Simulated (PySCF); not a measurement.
# C5H10GeSSi at 2 levels of theory: results, times and hardware

C5H10GeSSi (SMILES CS[SiH]1C=C[C]([GeH3])=C1) has 18 atoms, and is taken here as neutral and with spin multiplicity 1. A run at the B3LYP/def2-SVP level (188 basis functions) needed 13 s in PySCF, on 1 thread of an AMD EPYC 7B13 (Zen 3). Every run below took under a minute.

Neighbour distances include: Ge–C 1.95 Å, Si–S 2.15 Å, C–S 1.82 Å, Si–C 1.88 Å. NMR calculation, run with PySCF 2.14.0 (with in-house routines). Settings: pcSseg-1 (224 functions); density fitting; continuum solvent, methanol. WP04 took 38 s on 1 thread of an AMD EPYC 7B13 (Zen 3). Result: mean C shielding 51.5 ppm, mean H shielding 27.87 ppm, HOMO–LUMO gap 4.09 eV.

The geometry is the same as above. Single point, computed with PySCF 2.14.0 (with in-house routines). Settings: def2-SVP (188 functions); density fitting; continuum solvent, methanol. B3LYP took 13 s on 1 thread of an AMD EPYC 7B13 (Zen 3). Result: energy −2960.67675 hartree, HOMO–LUMO gap 4.59 eV, dipole 1.62 D.

Times are wall-clock times, each measured once on a shared host, where other jobs can slow it. The results hold for the settings shown, and need not be converged.
